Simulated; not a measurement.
TlBr3 at 2 levels of theory: results, times and hardware

The system is a crystal of composition TlBr3. A relaxation of cell and atoms at the r²SCAN level (16 atoms, 2×4×4 k mesh) took 16 min, on 4 threads of an Intel Xeon 6975P-C (Granite Rapids).

Starting cell: 16 atoms, space group Pnma, edges of 13.466, 10.567 and 6.715 Å, angles of 90°, 59.72 Å³ per atom. Relaxations of cell and atoms, run with an electronic-structure code. Settings: a 2×4×4 k mesh; no spin polarisation.

Method  Basis        Relaxed volume (Å³/atom)  Gap (eV)  Wall time  Hardware
PBE     PAW, 420 eV  67.88                     1.89      45 min     1 thread, Arm Neoverse V1
r²SCAN  PAW, 500 eV  35.56                     1.31      16 min     4 threads, Intel Xeon 6975P-C (Granite Rapids)

No ratio is drawn from the two times, since the runs differ in hardware and settings.

The r²SCAN run was launched with:
    dft run input.yaml --threads 4 --pin off --max-ram 10240MiB --backend cpu --events-out ev --progress --plain --runs-dir out

Each time is the wall time of a single run on a host shared with other jobs, which makes it rough. The program was a development build of December 2026, and later builds may differ in speed. Gaps are read on the k mesh, which can miss the band edges. Results belong to these settings; their convergence is not shown here.
